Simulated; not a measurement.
# How long does HSE06 take for NaGa63HO96?

The system is a supercell of composition NaGa63HO96 with a charge of −1 per cell. A run at the HSE06 level (161 atoms, 1×1×1 k mesh) finished in 62 s, on one NVIDIA H100 GPU and 4 threads of an AMD EPYC 7R13 (Zen 3), building on an earlier run. Every run below took under five minutes.

Cell: 161 atoms, edges of 12.456, 12.333 and 11.754 Å, angles of 90°, 103.7° and 90°, 10.90 Å³ per atom. Single points with forces, run with an electronic-structure code. Settings: a 1×1×1 k mesh; no spin polarisation. Each one ran with one NVIDIA H100 GPU and 4 threads of an AMD EPYC 7R13 (Zen 3).

| Method | Basis | Gap (eV) | Largest force (eV/Å) | Wall time | Notes |
| --- | --- | --- | --- | --- | --- |
| PBE | PAW (an earlier set), 420 eV | 1.80 | 0.024 | 13 s | started from an earlier run |
| r²SCAN | PAW (an earlier set), 500 eV | 2.40 | 0.359 | 13 s |  |
| HSE06 | PAW (an earlier set), 420 eV | 3.54 | 0.576 | 62 s | started from an earlier run; also populations and analysis of states |

No ratio to PBE is drawn for r²SCAN or HSE06, since the runs differ in settings. The gap is 1.74 eV wider with HSE06 than with PBE.

Times are wall-clock times, each measured once on a shared host, where other jobs can slow it. Other jobs may have used the GPU too. The times of the program are those of a development build of December 2026. Gaps lie between the cell's highest filled and lowest empty level on the k mesh. Results belong to these settings; their convergence is not shown here.
